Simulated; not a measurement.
# How long does CCSD(T) take for C5H10OSi?

C5H10OSi (SMILES C=CC1([SiH3])COC1) has 17 atoms, and is taken here as neutral and with spin multiplicity 1. A run at the CCSD(T)/def2-SVP level (152 basis functions) needed 1.7 min, on 2 threads of an Intel Xeon at 2.5 GHz (Skylake/Cascade Lake). Every run below took under five minutes.

Neighbour distances include: Si–C 1.90 Å, C–O 1.42 Å, C–C 1.34 to 1.55 Å, Si–H 1.49 to 1.50 Å. Single points, computed with an electronic-structure code. Hardware for each run: 2 threads of an Intel Xeon at 2.5 GHz (Skylake/Cascade Lake).
- MP2 (def2-TZVPP, 368 functions; 11 frozen orbitals): 50 s; energy −560.18050 hartree, correlation energy −1.18733 hartree
- CCSD(T) (def2-SVP, 152 functions; 11 frozen orbitals): 1.7 min; energy −559.65971 hartree, correlation energy −1.07322 hartree

No cost ratio is given, since the runs differ in settings.

Another geometry was used too. Neighbour distances include: Si–C 1.91 Å, C–O 1.43 Å, C–C 1.32 to 1.54 Å, Si–H 1.46 Å. Single point, computed with an electronic-structure code. Settings: def2-SVP (152 functions); no search from other starts. r²SCAN-D4 took 7.2 s on 2 threads of an Intel Xeon at 2.5 GHz (Skylake/Cascade Lake). Result: energy −560.70585 hartree, HOMO–LUMO gap 5.06 eV.

The CCSD(T)/def2-SVP run was launched with `dft run input.yaml --threads 2 --pin off --max-ram 5220MiB --events-out events.jsonl --progress --plain --runs-dir runs`.

Times are wall-clock times, each measured once on a host shared with other jobs, which makes it rough. The program was a development build of December 2026, and later builds may differ in speed. Unless noted, its times include a search for a lower state from other starts. Results belong to these settings; their convergence is not shown here.
